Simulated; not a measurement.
# C4H10OSi at 3 levels of theory: results, times and hardware

C4H10OSi has 16 atoms, and is taken here as neutral and with spin multiplicity 1. A run at the CCSD(T)/def2-SVP level (138 basis functions) took 32 s, on 4 threads of an Arm Neoverse N1. Every run below took under a minute.

Neighbour distances include: Si–O 1.71 Å, Si–C 1.89 to 2.33 Å, C–O 1.48 Å, C–C 1.53 to 1.57 Å. Single points, computed with an electronic-structure code. Hardware for each run: 4 threads of an Arm Neoverse N1.
- MP2 (def2-TZVPP, 337 functions; 10 frozen orbitals): 12 s; energy −522.26217 hartree, correlation energy −1.05275 hartree
- CCSD(T) (def2-SVP, 138 functions; 10 frozen orbitals): 32 s; energy −521.78765 hartree, correlation energy −0.94847 hartree

No ratio is drawn from the two times, since the runs differ in settings.

Another geometry was used too. Neighbour distances include: Si–O 1.65 Å, Si–C 1.90 to 2.33 Å, C–O 1.45 Å, C–C 1.52 to 1.54 Å. Single point, run with an electronic-structure code. Settings: def2-SVP (138 functions); no search from other starts. r²SCAN-D4 took 3.0 s on 4 threads of an Arm Neoverse N1. Result: energy −522.74738 hartree.

The CCSD(T)/def2-SVP run was launched with `dft run input.yaml --threads 4 --pin off --max-ram 7830MiB --events-out events.jsonl --progress --plain --runs-dir runs`.

Each time is the wall time of a single run on a shared host, where other jobs can slow it. The program was a development build of December 2026, and later builds may differ in speed. Unless noted, its times include a search for a lower state from other starts. Results belong to these settings; their convergence is not shown here.
